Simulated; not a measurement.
# The cost of calculations on Sn4Ge16

The system is an interface cell of composition Sn4Ge16. A run at the HSE06+SOC level (20 atoms, 4×3×1 k mesh) needed 90 s, on one NVIDIA GB200 GPU and 8 threads of an Arm Neoverse V2.

Cell: 20 atoms, edges of 4.013, 5.676 and 21.565 Å, angles of 90°. Single point with forces, populations and analysis of states, computed with an electronic-structure code. Settings: plane waves to 420 eV with PAW; a 4×3×1 k mesh; noncollinear spin. HSE06+SOC took 90 s on one NVIDIA GB200 GPU and 8 threads of an Arm Neoverse V2. Result: no gap, largest force 0.158 eV/Å.

Another structure of this composition, at the start: 20 atoms, edges of 4.013, 5.676 and 21.135 Å, angles of 90°. Relaxation of the atoms and part of the cell, run with an electronic-structure code. Further output: populations. Settings: plane waves to 420 eV with PAW; a 6×4×1 k mesh; no spin polarisation. PBEsol took 7.2 s on one NVIDIA GB200 GPU and 8 threads of an Arm Neoverse V2. Result: no gap.

The HSE06+SOC run was launched with `dft run in.yaml --threads 8 --pin off --max-ram 118750MiB --runs-dir r --events-out ev --progress --plain --backend cuda --devices 0, --max-vram 170GiB`.

Times are wall-clock times, each measured once on a shared host, where other jobs can slow it. Other jobs may have used the GPU too. The times of the program are those of a development build of December 2026. With spin, its times can include a search for a lower state. The results hold for the settings shown, and need not be converged.
